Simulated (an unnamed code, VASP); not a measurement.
# SnGeTe2 at 3 levels of theory: results, times and hardware

The system is a crystal of composition SnGeTe2. A run at the HSE06 level (4 atoms, 4×4×4 k mesh) needed 96 s in the unnamed code, on one NVIDIA H100 GPU and 2 threads of an AMD EPYC 7R13 (Zen 3).

Cell: 4 atoms, space group Pm, edges of 4.556, 4.327 and 6.303 Å, angles of 90°, 93.2° and 90°, 31.02 Å³ per atom. Single points with forces, stress and bands on a path, run with the unnamed code. Settings: no spin polarisation.

| Method | Basis | k mesh | Gap (eV) | Pressure (GPa) | Largest force (eV/Å) | Wall time | Hardware | Notes |
| --- | --- | --- | --- | --- | --- | --- | --- | --- |
| PBE | PAW, 420 eV | 6×6×4 | 0.14 | 0.8 | 0.177 | 16 s | 2 threads, AMD EPYC 7R13 (Zen 3) |  |
| r²SCAN | PAW, 500 eV | 6×6×4 | 0.21 | 0.0 | 0.004 | 24 s | 2 threads, AMD EPYC 7R13 (Zen 3) | also fields on a grid |
| HSE06 | PAW, 420 eV | 4×4×4 | 0.33 | −0.5 | 0.079 | 96 s | 1 × NVIDIA H100 + 2 threads, AMD EPYC 7R13 (Zen 3) |  |

No ratio to PBE is drawn for r²SCAN or HSE06, since the runs differ in hardware or settings.

Starting cell: 4 atoms, space group Pm, edges of 4.545, 4.363 and 6.322 Å, angles of 90°, 92.2° and 90°, 31.32 Å³ per atom. Relaxation of cell and atoms, run with VASP 6.6.1. Settings: plane waves to 550 eV with PAW (Ge_d, Sn_d, Te); a 6×6×4 k mesh; no spin polarisation; r²SCAN. Result: relaxed volume 30.96 Å³/atom, gap 0.21 eV.

Each step of the r²SCAN (VASP) run was launched with `mpirun -np 1 vasp_std > vasp.out`.

Each time is the wall time of a single run on a host shared with other jobs, which makes it rough. Other jobs may have used the GPU too. The times of the unnamed code are those of a development build of December 2026. Gaps are read on the k mesh, which can miss the band edges. The results hold for the settings shown, and need not be converged.
